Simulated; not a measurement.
# Timings for LiPt2In: PBE and r²SCAN

The system is a crystal of composition LiPt2In. A relaxation of cell and atoms at the r²SCAN level (4 atoms, 12×12×12 k mesh) finished in 91 s, on 1 thread of an Arm Neoverse V2. Every run below took under five minutes.

Starting cell: 4 atoms, space group Fm-3m, edges of 4.490 Å, angles of 60°, 16.00 Å³ per atom. Relaxations of cell and atoms, run with an electronic-structure code. Settings: a 12×12×12 k mesh; no spin polarisation.

| Method | Basis | Relaxed volume (Å³/atom) | Gap (eV) | Wall time | Hardware |
| --- | --- | --- | --- | --- | --- |
| PBE | PAW, 420 eV | 15.96 | none | 19 s | 1 thread, Intel Xeon Platinum 8488C (Sapphire Rapids) |
| r²SCAN | PAW, 500 eV | 15.51 | none | 91 s | 1 thread, Arm Neoverse V2 |

No ratio is drawn from the two times, since the runs differ in hardware and settings.

The r²SCAN run was launched with `dft run input.yaml --threads 1 --pin off --max-ram 2560MiB --backend cpu --events-out ev --progress --plain --runs-dir out`.

Each time is the wall time of a single run on a shared host, where other jobs can slow it. The program was a development build of December 2026, and later builds may differ in speed. Results belong to these settings; their convergence is not shown here.
